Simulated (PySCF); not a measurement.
# How long does PBE0 take for C5H13As?

C5H13As (SMILES C[AsH]C(C)(C)C) has 19 atoms, and is taken here as neutral and with spin multiplicity 1. An NMR calculation at the PBE0/pcSseg-1 level (191 basis functions) finished in 29 s in PySCF, on 1 thread of an AMD EPYC 7R43 (Zen 3).

Neighbour distances: C–As 1.97 to 2.01 Å, C–C 1.52 to 1.53 Å, As–H 1.53 Å, C–H 1.10 Å. TDDFT calculation with polarisability, computed with PySCF 2.14.0 (with in-house routines). Settings: def2-SVPD (242 functions); density fitting; continuum solvent, methanol. CAM-B3LYP (6 singlets) took 46 s on 1 thread of an AMD EPYC 7R43 (Zen 3). Result: lowest singlet excitation 6.17 eV, HOMO–LUMO gap 9.17 eV.

The geometry is the same as above. NMR calculation, run with PySCF 2.14.0 (with in-house routines). Settings: pcSseg-1 (191 functions); density fitting; continuum solvent, methanol. PBE0 took 29 s on 1 thread of an AMD EPYC 7R43 (Zen 3). Result: mean C shielding 159.5 ppm, mean H shielding 29.95 ppm, HOMO–LUMO gap 7.48 eV.

Each time is the wall time of a single run on a shared host, where other jobs can slow it. Results belong to these settings; their convergence is not shown here.
